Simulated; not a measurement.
# Timings for CH4AlSi: PBE, CCSD(T) and more

CH4AlSi has 7 atoms, and is taken here as neutral and with spin multiplicity 2. A run at the CCSD(T)/def2-TZVPP level (171 basis functions) needed 2.1 min, on 2 threads of an Intel Xeon Platinum 8259CL (Cascade Lake).

Neighbour distances: Si–C 1.85 Å, Al–C 1.98 Å, Si–H 1.49 Å, C–H 1.10 Å. Single points, computed with an electronic-structure code. Settings: def2-TZVPP (171 functions); unrestricted. Hardware for each run: 2 threads of an Intel Xeon Platinum 8259CL (Cascade Lake).
- PBE-D4: 11 s; energy −572.03018 hartree
- r²SCAN-D4: 19 s; energy −572.29179 hartree
- B3LYP-D4: 10 s; energy −572.43402 hartree
- PBE0-D4: 14 s; energy −572.08866 hartree
- ωB97M-V: 30 s; energy −572.30980 hartree
- CCSD(T) (11 frozen orbitals): 2.1 min; energy −571.39807 hartree, correlation energy −0.38272 hartree

No ratio to PBE-D4 is drawn for the higher levels, because of different settings or searches for a lower state.

The CCSD(T) run was launched with `dft run in.yaml --threads 2 --pin off --events-out ev --progress --plain --max-ram 4352MiB`.

Each time is the wall time of a single run on a shared host, where other jobs can slow it. The times of the program are those of a development build of December 2026. Unless noted, its times include a search for a lower state from other starts. Results belong to these settings; their convergence is not shown here.
